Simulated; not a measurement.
# What r²SCAN and CCSD(T) cost for C3H3B

C3H3B (SMILES [BH+]C1=C[CH]1) has 7 atoms, and is taken here with a charge of +1 and with spin multiplicity 2. A run at the CCSD(T)/def2-SVP level (71 basis functions) finished in 17 s, on 1 thread of an AMD EPYC (Zen 3). Every run below took under a minute.

Neighbour distances: C–C 1.32 to 1.42 Å, B–C 1.44 Å, C–H 1.09 Å, B–H 1.18 Å. Single points, run with an electronic-structure code. Settings: unrestricted. Each run used 1 thread of an AMD EPYC (Zen 3).
- MP2 (def2-TZVPP, 166 functions; 4 frozen orbitals): 13 s; energy −140.18505 hartree, correlation energy −0.49447 hartree
- CCSD(T) (def2-SVP, 71 functions; 4 frozen orbitals): 17 s; energy −139.99752 hartree, correlation energy −0.46423 hartree

No ratio is drawn from the two times, since the runs differ in settings.

Another geometry was used too. Neighbour distances: C–C 1.32 to 1.45 Å, B–C 1.41 Å, C–H 1.07 Å, B–H 1.15 Å. Single point, run with an electronic-structure code. Settings: def2-SVP (71 functions); unrestricted; no search from other starts. r²SCAN-D4 took 5.1 s on 1 thread of an AMD EPYC (Zen 3). Result: energy −140.33243 hartree.

The CCSD(T)/def2-SVP run was launched with `dft run input.yaml --threads 1 --pin off --max-ram 2610MiB --events-out events.jsonl --progress --plain --runs-dir runs`.

Times are wall-clock times, each measured once on a shared host, where other jobs can slow it. The times of the program are those of a development build of December 2026. Unless noted, its times include a search for a lower state from other starts. The results hold for the settings shown, and need not be converged.
